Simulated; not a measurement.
# The cost of calculations on C2HMgP

C2HMgP has 5 atoms, and is taken here as neutral and with spin multiplicity 1. A run at the r²SCAN-D4/def2-SVP level (69 basis functions) finished in 2.4 s, on 1 thread of an Arm Neoverse V1. Every run below took under ten seconds.

Neighbour distances: Mg–P 2.29 Å, C–P 1.74 Å, C–C 1.21 Å, C–H 1.05 Å. Single points, run with an electronic-structure code. Each one ran with 1 thread of an Arm Neoverse V1.

| Method | Basis | Energy (hartree) | Wall time | Notes |
| --- | --- | --- | --- | --- |
| r²SCAN-D4 | def2-SVP (69 functions) | −617.78814 | 2.4 s | no search from other starts |
| HF | STO-3G (29 functions) | −609.22228 | 0.14 s |  |

No ratio is drawn from the two times, since the runs differ in settings.

The r²SCAN-D4/def2-SVP run was launched with `dft run input.yaml --threads 1 --pin off --max-ram 2610MiB --events-out events.jsonl --progress --plain --runs-dir runs`.

Each time is the wall time of a single run on a host shared with other jobs, which makes it rough. The times of the program are those of a development build of December 2026. Unless noted, its times include a search for a lower state from other starts. Results belong to these settings; their convergence is not shown here.
